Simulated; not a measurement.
# MnBr2: results and run times by method

MnBr2 has 3 atoms, and is taken here as neutral and with spin multiplicity 2. A run at the RPA@PBE/def2-TZVP level (141 basis functions) took 36 s, on 4 threads of an Arm Neoverse V2, building on an earlier run. Every run below took under a minute.

Neighbour distances: Mn–Br 2.31 Å. Single points, computed with an electronic-structure code. Settings: unrestricted; no search from other starts. Each one ran with 4 threads of an Arm Neoverse V2.

| Method | Basis | Energy (hartree) | Correlation energy (hartree) | Wall time | Notes |
| --- | --- | --- | --- | --- | --- |
| PBE-D4 | def2-TZVP (141 functions) | −6298.36897 | – | 12 s | started from an earlier run |
| revPBE-D4 | def2-TZVP (141 functions) | −6298.83617 | – | 12 s | started from an earlier run |
| r²SCAN-D4 | def2-TZVP (141 functions) | −6299.33059 | – | 38 s | started from an earlier run |
| HF | 6-31G (81 functions) | −6293.80544 | – | 9.0 s |  |
| BHLYP-D4 | def2-TZVP (141 functions) | −6299.32893 | – | 16 s | started from an earlier run |
| HSE06-D4 | def2-TZVP (141 functions) | −6298.55992 | – | 24 s | started from an earlier run |
| PBE0-D4 | def2-TZVP (141 functions) | −6298.55796 | – | 24 s | started from an earlier run |
| PBE-QIDH | def2-TZVP (141 functions) | −6297.76514 | – | 46 s | 23 frozen orbitals; started from an earlier run |
| MP2 | def2-TZVP (141 functions) | −6295.59449 | −0.90229 | 11 s | 23 frozen orbitals; started from an earlier run |
| RPA@PBE | def2-TZVP (141 functions) | −6296.00582 | −1.45596 | 36 s | 23 frozen orbitals; started from an earlier run |

No ratio to PBE-D4/def2-TZVP is drawn for the higher levels, because of a start from an earlier run. ⟨S²⟩ of the unrestricted determinant reaches 2.75, against 0.75 for a pure spin state.

The RPA@PBE/def2-TZVP run was launched with `dft run in.yaml --threads 4 --pin off --events-out ev --progress --plain --max-ram 3916MiB`.

Times are wall-clock times, each measured once on a host shared with other jobs, which makes it rough. The program was a development build of December 2026, and later builds may differ in speed. Results belong to these settings; their convergence is not shown here.
